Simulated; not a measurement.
# BeO at 10 levels of theory: results, times and hardware

BeO has 2 atoms, and is taken here with a charge of +1 and with spin multiplicity 2. A run at the CCSD(T)/def2-QZVPP level (93 basis functions) needed 4.7 s, on 4 threads of an Arm Neoverse V2. Every run below took under ten seconds.

Neighbour distances: Be–O 1.47 Å. Single points, run with an electronic-structure code. Settings: def2-QZVPP (93 functions); unrestricted.

| Method | Energy (hartree) | Correlation energy (hartree) | Wall time | Hardware | Notes |
| --- | --- | --- | --- | --- | --- |
| BLYP | −89.57107 | – | 3.0 s | 1 thread, Arm Neoverse V2 |  |
| PBE | −89.46433 | – | 1.5 s | 1 thread, Arm Neoverse V2 |  |
| B97M-V | −89.57858 | – | 3.0 s | 1 thread, Arm Neoverse V2 |  |
| r²SCAN | −89.53238 | – | 2.4 s | 1 thread, Arm Neoverse V2 |  |
| HF | −89.16753 | – | 1.0 s | 1 thread, Arm Neoverse V2 |  |
| B3LYP | −89.58233 | – | 1.3 s | 1 thread, Arm Neoverse V2 |  |
| PBE0 | −89.46857 | – | 1.2 s | 1 thread, Arm Neoverse V2 |  |
| ωB97M-V | −89.55417 | – | 3.7 s | 1 thread, Arm Neoverse V2 |  |
| B2PLYP | −89.51962 | – | 2.9 s | 1 thread, Arm Neoverse V2 | 2 frozen orbitals |
| CCSD(T) | −89.41028 | −0.24274 | 4.7 s | 4 threads, Arm Neoverse V2 | 2 frozen orbitals |

No ratio to PBE is drawn for the higher levels, because of different hardware or searches for a lower state.

The CCSD(T) run was launched with `dft run in.yaml --threads 4 --pin off --events-out ev --progress --plain --max-ram 9574MiB`.

Times are wall-clock times, each measured once on a shared host, where other jobs can slow it. The times of the program are those of a development build of December 2026. Unless noted, its times include a search for a lower state from other starts. Results belong to these settings; their convergence is not shown here.
